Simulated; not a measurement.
# AlSiPH7: results and run times by method

AlSiPH7 has 10 atoms, and is taken here as neutral and with spin multiplicity 2. A run at the r²SCAN-D4/def2-SVP level (89 basis functions) took 4.5 s, on 2 threads of an Intel Xeon Platinum 8259CL (Cascade Lake).

Neighbour distances include: Si–P 2.12 Å, Al–P 2.37 Å, Al–Si 2.53 Å, Si–H 1.48 Å. No bond of normal length joins its 5 pieces, which come within 0.82 Å. Single points, computed with an electronic-structure code. Settings: unrestricted. Hardware for each run: 2 threads of an Intel Xeon Platinum 8259CL (Cascade Lake).
- r²SCAN-D4 (def2-SVP, 89 functions; no search from other starts): 4.5 s; energy −876.97580 hartree
- HF (STO-3G, 34 functions): 2.1 s; energy −865.36417 hartree

No cost ratio is given, since the runs differ in settings. ⟨S²⟩ of the unrestricted determinant reaches 1.50, against 0.75 for a pure spin state.

The r²SCAN-D4/def2-SVP run was launched with `dft run input.yaml --threads 2 --pin off --max-ram 4350MiB --events-out events.jsonl --progress --plain --runs-dir runs`.

Each time is the wall time of a single run on a shared host, where other jobs can slow it. The times of the program are those of a development build of December 2026. Unless noted, its times include a search for a lower state from other starts. Results belong to these settings; their convergence is not shown here.
